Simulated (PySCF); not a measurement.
# What mPW1PW91 and PBE0 cost for C6H13N

C6H13N (SMILES CNCC1CC1C) has 20 atoms, and is taken here as neutral and with spin multiplicity 1. An NMR calculation at the PBE0/pcSseg-1 level (184 basis functions) took 70 s in PySCF, on 1 thread of an Intel Xeon at 2.5 GHz. Every run below took under five minutes.

Neighbour distances: C–N 1.45 Å, C–C 1.50 to 1.51 Å, N–H 1.02 Å, C–H 1.08 to 1.11 Å. NMR calculations, computed with PySCF 2.14.0 (with in-house routines). Settings: pcSseg-1 (184 functions); density fitting. Each run used 1 thread of an Intel Xeon at 2.5 GHz.

| Method | Mean C shielding (ppm) | Mean H shielding (ppm) | HOMO–LUMO gap (eV) | Wall time | Notes |
| --- | --- | --- | --- | --- | --- |
| PBE0 | 157.3 | 30.40 | 7.85 | 70 s | also field gradients |
| mPW1PW91 | 157.4 | 30.36 | 8.20 | 67 s | continuum solvent, methanol |

No cost ratio is given, since the runs differ in settings.

Each time is the wall time of a single run on a shared host, where other jobs can slow it. Results belong to these settings; their convergence is not shown here.
